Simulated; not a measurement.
C2H8ClNOSi: results and run times by method

C2H8ClNOSi (SMILES CO[Si](C)(N)Cl) has 14 atoms, and is taken here as neutral and with spin multiplicity 1. A run at the CCSD(T)/def2-TZVPP level (320 basis functions) took 4.8 s, on one NVIDIA H100 GPU and 2 threads of an AMD EPYC 7R13 (Zen 3). Every run below took under ten seconds.

Neighbour distances include: Si–Cl 2.07 Å, Si–O 1.63 Å, Si–N 1.70 Å, Si–C 1.85 Å. Single points, computed with an electronic-structure code. Each one ran with one NVIDIA H100 GPU and 2 threads of an AMD EPYC 7R13 (Zen 3).

Method     Basis                       Energy (hartree)  Correlation energy (hartree)  HOMO–LUMO gap (eV)  Dipole (D)  Wall time  Notes
PBE-D4     def2-TZVPP (320 functions)  −960.36717        –                             6.21                2.16        2.2 s      also forces
r²SCAN-D4  def2-TZVPP (320 functions)  −960.79073        –                             7.26                2.22        2.9 s      also forces
B3LYP-D4   def2-TZVPP (320 functions)  −961.02023        –                             7.90                2.19        3.0 s      also forces
PBE0-D4    def2-TZVPP (320 functions)  −960.45287        –                             8.50                –           2.5 s
ωB97X-V    def2-TZVPP (320 functions)  −960.78225        –                             12.84               –           2.9 s
B2PLYP     def2-TZVPP (320 functions)  −960.54215        –                             –                   –           2.3 s      14 frozen orbitals
MP2        def2-QZVPP (608 functions)  −959.63661        −1.19651                      –                   –           4.2 s      14 frozen orbitals
CCSD(T)    def2-TZVPP (320 functions)  −959.61762        −1.20999                      –                   –           4.8 s      14 frozen orbitals

No ratio to PBE-D4/def2-TZVPP is drawn for the higher levels, because of different settings or a GPU on a shared host.

The CCSD(T)/def2-TZVPP run was launched with:
    dft run in.yaml --threads 2 --pin off --events-out ev --progress --plain --max-ram 22528MiB --backend cuda --devices 0, --max-vram 18GiB

Each time is the wall time of a single run on a host shared with other jobs, which makes it rough. Other jobs may have used the GPU too. The times of the program are those of a development build of December 2026. Unless noted, its times include a search for a lower state from other starts. The results hold for the settings shown, and need not be converged.
